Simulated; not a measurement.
# C2H3BCl2O2 at 11 levels of theory: results, times and hardware

C2H3BCl2O2 (SMILES CC(=O)OB(Cl)Cl) has 10 atoms, and is taken here as neutral and with spin multiplicity 1. A run at the CCSD(T)/def2-TZVPP level (281 basis functions) needed 7.4 min, on 4 threads of an Arm Neoverse V2. Every run below took under ten minutes.

Neighbour distances include: B–Cl 1.74 to 1.75 Å, C–O 1.19 to 1.38 Å, B–O 1.36 Å, C–C 1.49 Å. Single points, computed with an electronic-structure code. Each one ran with 4 threads of an Arm Neoverse V2.

| Method | Basis | Energy (hartree) | Correlation energy (hartree) | HOMO–LUMO gap (eV) | Dipole (D) | Wall time | Notes |
| --- | --- | --- | --- | --- | --- | --- | --- |
| LDA | def2-TZVPP (281 functions) | −1168.97037 | – | 4.69 | – | 1.8 s |  |
| revPBE-D4 | def2-TZVPP (281 functions) | −1173.77415 | – | 4.81 | – | 2.9 s |  |
| B97M-V | def2-TZVPP (281 functions) | −1173.72776 | – | 5.70 | – | 14 s |  |
| r²SCAN-D4 | def2-TZVPP (281 functions) | −1173.80425 | – | 5.42 | 2.78 | 7.0 s | also forces |
| BHLYP-D4 | def2-TZVPP (281 functions) | −1173.87126 | – | 10.28 | – | 5.0 s |  |
| HSE06-D4 | def2-TZVPP (281 functions) | −1173.38414 | – | 6.70 | – | 5.5 s |  |
| PBE0-D4 | def2-TZVPP (281 functions) | −1173.41253 | – | 7.49 | – | 4.5 s |  |
| B2PLYP | def2-TZVPP (281 functions) | −1173.54737 | – | – | – | 8.5 s | 15 frozen orbitals |
| MP2 | def2-QZVPP (515 functions) | −1172.56447 | −1.35469 | – | – | 33 s | 15 frozen orbitals |
| RPA@PBE | def2-TZVPP (281 functions) | −1173.06910 | −1.97890 | – | – | 7.5 s | 15 frozen orbitals |
| CCSD(T) | def2-TZVPP (281 functions) | −1172.52450 | −1.35125 | – | – | 7.4 min | 15 frozen orbitals |

On like hardware and at like settings, B2PLYP/def2-TZVPP took about 4.9 times as long as LDA/def2-TZVPP, RPA@PBE/def2-TZVPP about 4.3 times and CCSD(T)/def2-TZVPP about 250 times. No ratio to LDA/def2-TZVPP is drawn for r²SCAN-D4/def2-TZVPP or MP2/def2-QZVPP, since the runs differ in settings.

The CCSD(T)/def2-TZVPP run was launched with `dft run in.yaml --threads 4 --pin off --events-out ev --progress --plain --max-ram 11315MiB`.

Times are wall-clock times, each measured once on a shared host, where other jobs can slow it. The program was a development build of December 2026, and later builds may differ in speed. Unless noted, its times include a search for a lower state from other starts. The results hold for the settings shown, and need not be converged.
